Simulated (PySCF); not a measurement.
# Timings for C6H10BNS: ωB97X-D and PBE0

C6H10BNS (SMILES CN(C)Bc1cccs1) has 19 atoms, and is taken here as neutral and with spin multiplicity 1. An NMR calculation at the PBE0/pcSseg-1 level (210 basis functions) took 71 s in PySCF, on 1 thread of an Arm Neoverse N1. Every run below took under five minutes.

Neighbour distances include: C–S 1.71 to 1.73 Å, C–N 1.44 Å, B–N 1.40 Å, C–C 1.37 to 1.42 Å. TDDFT calculation with polarisability, run with PySCF 2.14.0 (with in-house routines). Settings: def2-SVPD (267 functions); density fitting; continuum solvent, cyclohexane. ωB97X-D (6 singlets) took 2.3 min on 1 thread of an Arm Neoverse N1. Result: lowest singlet excitation 5.02 eV, HOMO–LUMO gap 9.04 eV.

The geometry is the same as above. NMR calculation, run with PySCF 2.14.0 (with in-house routines). Settings: pcSseg-1 (210 functions); density fitting; continuum solvent, dichloromethane. PBE0 took 71 s on 1 thread of an Arm Neoverse N1. Result: mean C shielding 75.9 ppm, mean H shielding 26.55 ppm, HOMO–LUMO gap 5.57 eV.

Times are wall-clock times, each measured once on a shared host, where other jobs can slow it. The results hold for the settings shown, and need not be converged.
